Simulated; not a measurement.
# InGeH3F2 at 2 levels of theory: results, times and hardware

InGeH3F2 has 7 atoms, and is taken here as neutral and with spin multiplicity 1. A run at the r²SCAN-D4/def2-SVP level (101 basis functions) took 3.3 s, on 1 thread of an Intel Xeon Platinum 8259CL (Cascade Lake). Every run below took under ten seconds.

Neighbour distances: In–Ge 3.02 Å, In–F 2.46 Å, Ge–F 1.80 to 1.92 Å, In–H 1.70 to 1.77 Å. Single points, run with an electronic-structure code. Each run used 1 thread of an Intel Xeon Platinum 8259CL (Cascade Lake).
- r²SCAN-D4 (def2-SVP, 101 functions; no search from other starts; core potential): 3.3 s; energy −2468.21611 hartree, HOMO–LUMO gap 4.25 eV
- HF (STO-3G, 58 functions): 1.4 s; energy −7932.41030 hartree

No ratio is drawn from the two times, since the runs differ in settings.

The r²SCAN-D4/def2-SVP run was launched with `dft run input.yaml --threads 1 --pin off --max-ram 2610MiB --events-out events.jsonl --progress --plain --runs-dir runs`.

Times are wall-clock times, each measured once on a host shared with other jobs, which makes it rough. The program was a development build of December 2026, and later builds may differ in speed. Unless noted, its times include a search for a lower state from other starts. Results belong to these settings; their convergence is not shown here.
